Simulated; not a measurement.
How long does CCSD(T) take for Cd2Te?

Cd2Te has 3 atoms, and is taken here with a charge of +1 and with spin multiplicity 4, which need not be its ground state. A run at the CCSD(T)/def2-SVP level (88 basis functions) took 11 s, on 4 threads of an Arm Neoverse V2, building on an earlier run. Every run below took under a minute.

Neighbour distances: Cd–Te 3.03 Å. Single points, run with an electronic-structure code. Settings: unrestricted; no search from other starts. Each one ran with 4 threads of an Arm Neoverse V2.

Method     Basis                      Energy (hartree)  Correlation energy (hartree)  Wall time  Notes
PBE-D4     def2-TZVP (130 functions)  −603.33277        –                             1.8 s      core potential; started from an earlier run
revPBE-D4  def2-TZVP (130 functions)  −603.49051        –                             1.9 s      core potential; started from an earlier run
r²SCAN-D4  def2-TZVP (130 functions)  −603.54284        –                             4.6 s      core potential; started from an earlier run
HF         STO-3G (81 functions)      −17370.23914      –                             1.4 s
LC-ωPBE    def2-TZVP (130 functions)  −603.37146        –                             2.7 s      core potential; started from an earlier run
PBE0-D4    def2-TZVP (130 functions)  −603.32798        –                             3.2 s      core potential; started from an earlier run
ωB97X-V    def2-TZVP (130 functions)  −603.23187        –                             9.5 s      core potential; started from an earlier run
PBE-QIDH   def2-TZVP (130 functions)  −602.90922        –                             4.8 s      4 frozen orbitals; core potential; started from an earlier run
MP2        def2-TZVP (130 functions)  −601.94911        −1.37837                      2.2 s      4 frozen orbitals; core potential; started from an earlier run
RPA@PBE    def2-TZVP (130 functions)  −602.30739        −1.79455                      4.4 s      4 frozen orbitals; core potential; started from an earlier run
CCSD(T)    def2-SVP (88 functions)    −601.27272        −0.78683                      11 s       4 frozen orbitals; core potential; started from an earlier run

No ratio to PBE-D4/def2-TZVP is drawn for the higher levels, because of different settings or a start from an earlier run.

The CCSD(T)/def2-SVP run was launched with:
    dft run in.yaml --threads 4 --pin off --events-out ev --progress --plain --max-ram 3916MiB

Each time is the wall time of a single run on a host shared with other jobs, which makes it rough. The times of the program are those of a development build of December 2026. The results hold for the settings shown, and need not be converged.
